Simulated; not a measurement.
How long does CCSD(T) take for C5H8O2?

C5H8O2 (SMILES CC1(C=O)CCO1) has 15 atoms, and is taken here as neutral and with spin multiplicity 1. A run at the CCSD(T)/def2-SVP level (138 basis functions) finished in 99 s, on 2 threads of an Intel Xeon at 2.5 GHz (Skylake/Cascade Lake).

Neighbour distances: C–O 1.21 to 1.46 Å, C–C 1.51 to 1.54 Å, C–H 1.10 to 1.13 Å. Single points, computed with an electronic-structure code. Hardware for each run: 2 threads of an Intel Xeon at 2.5 GHz (Skylake/Cascade Lake).

Method   Basis                       Energy (hartree)  Correlation energy (hartree)  Wall time  Notes
MP2      def2-TZVPP (329 functions)  −345.10242        −1.29394                      49 s       7 frozen orbitals
CCSD(T)  def2-SVP (138 functions)    −344.55104        −1.13901                      99 s       7 frozen orbitals

No cost ratio is given, since the runs differ in settings.

Another geometry was used too. Neighbour distances: C–O 1.20 to 1.44 Å, C–C 1.51 to 1.54 Å, C–H 1.09 to 1.11 Å. Single point, computed with an electronic-structure code. Settings: def2-SVP (138 functions); no search from other starts. r²SCAN-D4 took 10 s on 2 threads of an Intel Xeon at 2.5 GHz (Skylake/Cascade Lake). Result: energy −345.29196 hartree, HOMO–LUMO gap 3.99 eV.

The CCSD(T)/def2-SVP run was launched with:
    dft run input.yaml --threads 2 --pin off --max-ram 5220MiB --events-out events.jsonl --progress --plain --runs-dir runs

Each time is the wall time of a single run on a host shared with other jobs, which makes it rough. The program was a development build of December 2026, and later builds may differ in speed. Unless noted, its times include a search for a lower state from other starts. Results belong to these settings; their convergence is not shown here.
